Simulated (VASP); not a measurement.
# Ti3O4 at 3 levels of theory: results, times and hardware

The system is a crystal of composition Ti3O4. A relaxation of cell and atoms at the r²SCAN level (7 atoms, 9×9×9 k mesh) finished in 82 min in VASP, with 1 MPI rank on an Intel Xeon.

Starting cell: 7 atoms, space group I4/mmm, edges of 5.026 Å, angles of 131.5°, 131.5° and 71.1°, 9.97 Å³ per atom. Relaxations of cell and atoms, computed with VASP 6.6.1. Settings: no spin polarisation.

| Method | Basis | k mesh | Relaxed volume (Å³/atom) | Gap (eV) | Wall time | Hardware |
| --- | --- | --- | --- | --- | --- | --- |
| LDA | PAW (O, Ti_sv), 600 eV | 6×6×6 | 9.48 | none | 15 min | 1 MPI rank, Intel Xeon Platinum 8259CL (Cascade Lake) |
| PBEsol | PAW (O, Ti_sv), 600 eV | 9×9×9 | 9.74 | none | 26 min | 1 MPI rank, Intel Xeon |
| r²SCAN | PAW (O, Ti_sv), 660 eV | 9×9×9 | 9.96 | none | 82 min | 1 MPI rank, Intel Xeon |

No ratio to LDA is drawn for r²SCAN, since the runs differ in hardware and settings. The time of r²SCAN includes a first relaxation with PBE, which took 20 min.

Each step of the r²SCAN run was launched with `mpirun -np 1 vasp_std > vasp.out`.

Each time is the wall time of a single run on a shared host, where other jobs can slow it. Results belong to these settings; their convergence is not shown here.
